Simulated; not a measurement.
# C4O4Ru at 2 levels of theory: results, times and hardware

C4O4Ru has 9 atoms, and is taken here as neutral and with spin multiplicity 1. A run at the CCSD(T)/def2-SVP level (143 basis functions) took 3.1 min, on 2 threads of an Arm Neoverse V1. Every run below took under five minutes.

Neighbour distances: Ru–O 2.35 Å, Ru–C 1.79 to 2.43 Å, C–O 1.15 Å. Single points, run with an electronic-structure code. Settings: core potential. Hardware for each run: 2 threads of an Arm Neoverse V1.
- MP2 (def2-TZVPP, 304 functions; 8 frozen orbitals): 30 s; energy −547.36481 hartree, correlation energy −2.19417 hartree
- CCSD(T) (def2-SVP, 143 functions; 8 frozen orbitals): 3.1 min; energy −546.29649 hartree, correlation energy −1.71027 hartree

No cost ratio is given, since the runs differ in settings.

The CCSD(T)/def2-SVP run was launched with `dft run input.yaml --threads 2 --pin off --max-ram 6090MiB --events-out events.jsonl --progress --plain --runs-dir runs`.

Each time is the wall time of a single run on a host shared with other jobs, which makes it rough. The program was a development build of December 2026, and later builds may differ in speed. Unless noted, its times include a search for a lower state from other starts. Results belong to these settings; their convergence is not shown here.
